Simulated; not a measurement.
# The cost of calculations on Ti2GeO

The system is a crystal of composition Ti2GeO. A run at the r²SCAN level (4 atoms, 12×12×12 k mesh) took 25 s, on 1 thread of an Intel Xeon Platinum 8488C (Sapphire Rapids).

Cell: 4 atoms, space group R-3m, edges of 6.591 Å, angles of 27.3°, 13.26 Å³ per atom. Single points with forces and stress, computed with an electronic-structure code. Settings: a 12×12×12 k mesh; no spin polarisation. Hardware for each run: 1 thread of an Intel Xeon Platinum 8488C (Sapphire Rapids).

| Method | Basis | Gap (eV) | Pressure (GPa) | Wall time | Notes |
| --- | --- | --- | --- | --- | --- |
| PBE | PAW, 420 eV | none | 0.0 | 65 s | also bands on a path, DOS, Bader charges, populations and fields on a grid |
| r²SCAN | PAW, 500 eV | none | −2.7 | 25 s |  |

No ratio is drawn from the two times, since the runs differ in settings.

The r²SCAN run was launched with `dft run input.yaml --threads 1 --pin off --max-ram 2560MiB --backend cpu --events-out ev --progress --plain --runs-dir out`.

Times are wall-clock times, each measured once on a shared host, where other jobs can slow it. The program was a development build of December 2026, and later builds may differ in speed. The results hold for the settings shown, and need not be converged.
